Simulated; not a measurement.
# How long does MP2 take for SiPF3?

SiPF3 (SMILES F[Si]P(F)F) has 5 atoms, and is taken here as neutral and with spin multiplicity 1. A geometry optimisation at the MP2/aug-cc-pV(T+d)Z level (248 basis functions) finished in 6.6 min, on 4 threads of an Arm Neoverse N1. Every run below took under ten minutes.

Neighbour distances at the start: Si–P 2.19 Å, P–F 1.56 to 1.58 Å, Si–F 1.62 Å. Geometry optimisations, computed with an electronic-structure code. Settings: aug-cc-pV(T+d)Z (248 functions).

| Method | Energy (hartree) | Correlation energy (hartree) | Dipole (D) | Wall time | Hardware | Notes |
| --- | --- | --- | --- | --- | --- | --- |
| LDA | −926.30984 | – | 0.91 | 42 s | 4 threads, Intel Xeon Platinum 8488C (Sapphire Rapids) |  |
| PBE | −930.01708 | – | 1.07 | 72 s | 4 threads, Intel Xeon Platinum 8488C (Sapphire Rapids) |  |
| r²SCAN | −930.41847 | – | 1.15 | 87 s | 4 threads, Intel Xeon Platinum 8488C (Sapphire Rapids) |  |
| HF | −928.20903 | – | 1.49 | 68 s | 4 threads, Intel Xeon Platinum 8488C (Sapphire Rapids) |  |
| B3LYP | −930.63314 | – | 1.54 | 87 s | 4 threads, Intel Xeon Platinum 8488C (Sapphire Rapids) |  |
| PBE0 | −930.05674 | – | 1.43 | 77 s | 4 threads, Intel Xeon Platinum 8488C (Sapphire Rapids) |  |
| MP2 | −929.21976 | −1.01383 | – | 6.6 min | 4 threads, Arm Neoverse N1 | 13 frozen orbitals |

No ratio to PBE is drawn for the higher levels, because of different hardware or possibly different numbers of steps.

The MP2 run was launched with `dft run input.yaml --threads 4 --pin off --max-ram 8192MiB --backend cpu --events-out ev --progress --plain --runs-dir out`.

Times are wall-clock times, each measured once on a shared host, where other jobs can slow it. The times of the program are those of a development build of December 2026. Unless noted, its times include a search for a lower state from other starts. Results belong to these settings; their convergence is not shown here.
